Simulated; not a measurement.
# C4H4ClFO at 2 levels of theory: results, times and hardware

C4H4ClFO (SMILES FC1=C(Cl)CCO1) has 11 atoms, and is taken here as neutral and with spin multiplicity 1. A run at the r²SCAN-D4/def2-SVP level (122 basis functions) took 1.9 s, on 2 threads of an Intel Xeon at 2.7 GHz. Every run below took under ten seconds.

Neighbour distances include: C–Cl 1.71 Å, C–F 1.32 Å, C–O 1.35 to 1.43 Å, C–C 1.33 to 1.54 Å. Single points, computed with an electronic-structure code. Each one ran with 2 threads of an Intel Xeon at 2.7 GHz.
- r²SCAN-D4 (def2-SVP, 122 functions; no search from other starts): 1.9 s; energy −789.46702 hartree
- HF (STO-3G, 43 functions): 0.41 s; energy −778.39475 hartree

No ratio is drawn from the two times, since the runs differ in settings.

The r²SCAN-D4/def2-SVP run was launched with `dft run input.yaml --threads 2 --pin off --max-ram 4350MiB --events-out events.jsonl --progress --plain --runs-dir runs`.

Each time is the wall time of a single run on a shared host, where other jobs can slow it. The program was a development build of December 2026, and later builds may differ in speed. Unless noted, its times include a search for a lower state from other starts. The results hold for the settings shown, and need not be converged.
